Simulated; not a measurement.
# What LDA and CCSD(T) cost for GaSi2H5SO

GaSi2H5SO has 10 atoms, and is taken here as neutral and with spin multiplicity 1. A run at the CCSD(T)/def2-TZVPP level (275 basis functions) needed 5.5 s, on one NVIDIA H100 GPU and 2 threads of an AMD EPYC 7R13 (Zen 3). Every run below took under ten seconds.

Neighbour distances include: Ga–S 2.22 Å, Ga–Si 2.39 to 2.61 Å, Ga–O 1.84 Å, Si–S 2.17 Å. Single points, run with an electronic-structure code. Each run used one NVIDIA H100 GPU and 2 threads of an AMD EPYC 7R13 (Zen 3).

| Method | Basis | Energy (hartree) | Correlation energy (hartree) | HOMO–LUMO gap (eV) | Dipole (D) | Wall time | Notes |
| --- | --- | --- | --- | --- | --- | --- | --- |
| LDA | def2-TZVPP (275 functions) | −2973.18298 | – | 3.82 | – | 3.5 s |  |
| BLYP-D4 | def2-TZVPP (275 functions) | −2980.52486 | – | 3.83 | – | 3.4 s |  |
| B97M-V | def2-TZVPP (275 functions) | −2979.82193 | – | 4.27 | – | 4.4 s |  |
| r²SCAN-D4 | def2-TZVPP (275 functions) | −2980.33958 | – | 4.31 | 2.40 | 3.8 s | also forces |
| HSE06-D4 | def2-TZVPP (275 functions) | −2979.72754 | – | 5.01 | – | 3.9 s |  |
| LC-ωPBE | def2-TZVPP (275 functions) | −2979.86434 | – | 10.44 | – | 4.4 s |  |
| PBE0-D4 | def2-TZVPP (275 functions) | −2979.75245 | – | 5.77 | – | 3.0 s |  |
| PBE-QIDH | def2-TZVPP (275 functions) | −2979.14324 | – | – | – | 3.6 s | 25 frozen orbitals |
| MP2 | def2-QZVPP (506 functions) | −2977.87147 | −1.17287 | – | – | 8.0 s | 25 frozen orbitals |
| RPA@PBE | def2-TZVPP (275 functions) | −2977.98490 | −1.45280 | – | – | 3.0 s | 25 frozen orbitals |
| CCSD(T) | def2-TZVPP (275 functions) | −2977.57935 | −0.95341 | – | – | 5.5 s | 25 frozen orbitals |

No ratio to LDA/def2-TZVPP is drawn for the higher levels, because of different settings or a GPU on a shared host. A busy host probably lengthened the runs of LDA/def2-TZVPP and PBE0-D4/def2-TZVPP.

The CCSD(T)/def2-TZVPP run was launched with `dft run in.yaml --threads 2 --pin off --events-out ev --progress --plain --max-ram 22528MiB --backend cuda --devices 0, --max-vram 18GiB`.

Each time is the wall time of a single run on a shared host, where other jobs can slow it. Other jobs may have used the GPU too. The program was a development build of December 2026, and later builds may differ in speed. Unless noted, its times include a search for a lower state from other starts. The results hold for the settings shown, and need not be converged.
